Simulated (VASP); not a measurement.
# LiErS2 at 3 levels of theory: results, times and hardware

The system is a crystal of composition LiErS2. A run at the r²SCAN+U level (4 atoms, 5×5×4 k mesh) took 11 min in VASP, with 1 MPI rank on an Intel Xeon Platinum 8488C (Sapphire Rapids).

Cell: 4 atoms, space group P4/mmm, edges of 3.883, 3.883 and 5.277 Å, angles of 90°, 19.89 Å³ per atom. Single points with forces and stress, computed with VASP 6.6.1.
- PBE+U (plane waves to 750 eV with PAW (Er, Li_sv, S); 6×6×4 mesh; U = 6 eV on Er; spin-polarised; also populations): 7.8 min with 1 MPI rank on an AMD EPYC 7R13 (Zen 3); gap 0.53 eV, pressure 0.3 GPa, net moment 3.00 μB
- PBEsol+U (plane waves to 520 eV with PAW (Er, Li_sv, S); 5×5×4 mesh; U = 8 eV on Er; no spin polarisation): 3.1 min with 1 MPI rank on an AMD EPYC 7R13 (Zen 3); no gap
- r²SCAN+U (plane waves to 520 eV with PAW (Er, Li_sv, S); 5×5×4 mesh; U = 3 eV on Er; no spin polarisation): 11 min with 1 MPI rank on an Intel Xeon Platinum 8488C (Sapphire Rapids); no gap

No ratio to PBE+U is drawn for r²SCAN+U, since the runs differ in hardware and settings.

The r²SCAN+U run was launched with `mpirun -np 1 vasp_std > vasp.out`.

Each time is the wall time of a single run on a host shared with other jobs, which makes it rough. Gaps are read on the k mesh, which can miss the band edges. Some runs may not have reached the lowest state. The results hold for the settings shown, and need not be converged.
